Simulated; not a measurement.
C6H4O3: results and run times by method

C6H4O3 (SMILES O=Cc1coc(C=O)c1) has 13 atoms, and is taken here as neutral and with spin multiplicity 1. A run at the CCSD(T)/def2-SVP level (146 basis functions) needed 2.6 min, on 2 threads of an Arm Neoverse N1.

Neighbour distances: C–O 1.21 to 1.38 Å, C–C 1.37 to 1.47 Å, C–H 1.09 to 1.12 Å. Single points, run with an electronic-structure code. Each run used 2 threads of an Arm Neoverse N1.

Method   Basis                       Energy (hartree)  Correlation energy (hartree)  Wall time  Notes
MP2      def2-TZVPP (335 functions)  −455.87048        −1.61212                      34 s       9 frozen orbitals
CCSD(T)  def2-SVP (146 functions)    −455.12265        −1.39153                      2.6 min    9 frozen orbitals

No ratio is drawn from the two times, since the runs differ in settings.

Another geometry was used too. Neighbour distances: C–O 1.20 to 1.36 Å, C–C 1.38 to 1.46 Å, C–H 1.07 to 1.11 Å. Single point, computed with an electronic-structure code. Settings: def2-SVP (146 functions); no search from other starts. r²SCAN-D4 took 6.0 s on 2 threads of an Arm Neoverse N1. Result: energy −456.09367 hartree, HOMO–LUMO gap 3.45 eV.

The CCSD(T)/def2-SVP run was launched with:
    dft run input.yaml --threads 2 --pin off --max-ram 5220MiB --events-out events.jsonl --progress --plain --runs-dir runs

Times are wall-clock times, each measured once on a host shared with other jobs, which makes it rough. The times of the program are those of a development build of December 2026. Unless noted, its times include a search for a lower state from other starts. The results hold for the settings shown, and need not be converged.
